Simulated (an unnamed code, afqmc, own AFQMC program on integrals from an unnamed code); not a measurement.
# Timings for SiNH2: PBE, CCSD(T) and more

SiNH2 has 4 atoms, and is taken here as neutral and with spin multiplicity 6, which need not be its ground state. A run at the CCSD(T)/def2-QZVPP level (187 basis functions) needed 17 s in the unnamed code, on one NVIDIA H100 GPU and 2 threads of an AMD EPYC 7R13 (Zen 3).

Neighbour distances: Si–N 1.80 Å, Si–H 1.49 Å, N–H 1.02 Å. Single points, computed with the unnamed code.

| Method | Basis | Energy (hartree) | Correlation energy (hartree) | Wall time | Hardware | Notes |
| --- | --- | --- | --- | --- | --- | --- |
| BLYP | def2-QZVPP (187 functions) | −345.06115 | – | 14 s | 1 × NVIDIA H100 + 2 threads, AMD EPYC 7R13 (Zen 3) | unrestricted |
| PBE | def2-QZVPP (187 functions) | −344.86557 | – | 13 s | 1 × NVIDIA H100 + 2 threads, AMD EPYC 7R13 (Zen 3) | unrestricted |
| B97M-V | def2-QZVPP (187 functions) | −344.99110 | – | 7.0 s | 1 × NVIDIA H100 + 2 threads, AMD EPYC 7R13 (Zen 3) | unrestricted |
| r²SCAN | def2-QZVPP (187 functions) | −345.02936 | – | 5.0 s | 1 × NVIDIA H100 + 2 threads, AMD EPYC 7R13 (Zen 3) | unrestricted |
| HF | def2-QZVPP (187 functions) | −344.26124 | – | 6.0 s | 1 thread, AMD EPYC 7R13 (Zen 3) | unrestricted |
| B3LYP | def2-QZVPP (187 functions) | −345.09446 | – | 4.5 s | 1 × NVIDIA H100 + 2 threads, AMD EPYC 7R13 (Zen 3) | unrestricted |
| PBE0 | def2-QZVPP (187 functions) | −344.89378 | – | 5.5 s | 1 × NVIDIA H100 + 2 threads, AMD EPYC 7R13 (Zen 3) | unrestricted |
| ωB97M-V | def2-QZVPP (187 functions) | −345.01620 | – | 7.0 s | 1 × NVIDIA H100 + 2 threads, AMD EPYC 7R13 (Zen 3) | unrestricted |
| B2PLYP | def2-QZVPP (187 functions) | −344.90800 | – | 4.9 s | 1 × NVIDIA H100 + 2 threads, AMD EPYC 7R13 (Zen 3) | 6 frozen orbitals; unrestricted |
| MP2 | cc-pVDZ (42 functions) | −344.37278 | −0.17366 | 3.0 s | 1 thread, Intel Xeon at 2.5 GHz | 6 frozen orbitals; restricted open-shell |
| RPA@PBE | cc-pVDZ (42 functions) | −344.52829 | −0.35088 | 3.2 s | 1 thread, Intel Xeon at 2.5 GHz | 6 frozen orbitals; unrestricted |
| SC-NEVPT2(9,7) | 6-31G* (38 functions) | −344.32798 | – | 2.3 s | 1 thread, Intel Xeon at 2.5 GHz | frozen core; restricted open-shell |
| CCSD(T) | def2-QZVPP (187 functions) | −344.53325 | −0.27200 | 17 s | 1 × NVIDIA H100 + 2 threads, AMD EPYC 7R13 (Zen 3) | 6 frozen orbitals; unrestricted |
| CCSDT | cc-pVDZ (42 functions) | −344.41324 | −0.20695 | 42 s | 1 thread, Intel Xeon at 2.5 GHz | 6 frozen orbitals; unrestricted |
| CCSDT(Q) | cc-pVDZ (42 functions) | −344.41353 | −0.20723 | 63 s | 1 thread, Intel Xeon at 2.5 GHz | 6 frozen orbitals; unrestricted |

No ratio to PBE/def2-QZVPP is drawn for the higher levels, because of different hardware or settings or searches for a lower state.

The geometry is the same as above. Single point, run with afqmc (an in-house AFQMC program). Settings: cc-pVDZ (42 functions); unrestricted; 11 correlated electrons; integrals made beforehand. AFQMC/HF (phaseless, with the HF trial state; statistical error 0.81 millihartree) result: energy −344.41243 hartree.

The CCSD(T)/def2-QZVPP run was launched with `dft run in.yaml --threads 2 --pin off --events-out ev --progress --plain --max-ram 24576MiB --backend cuda --devices 0, --max-vram 18GiB`.

Each time is the wall time of a single run on a host shared with other jobs, which makes it rough. Other jobs may have used the GPU too. The unnamed code was a development build of December 2026, and later builds may differ in speed. Unless noted, its times include a search for a lower state from other starts. The results hold for the settings shown, and need not be converged.
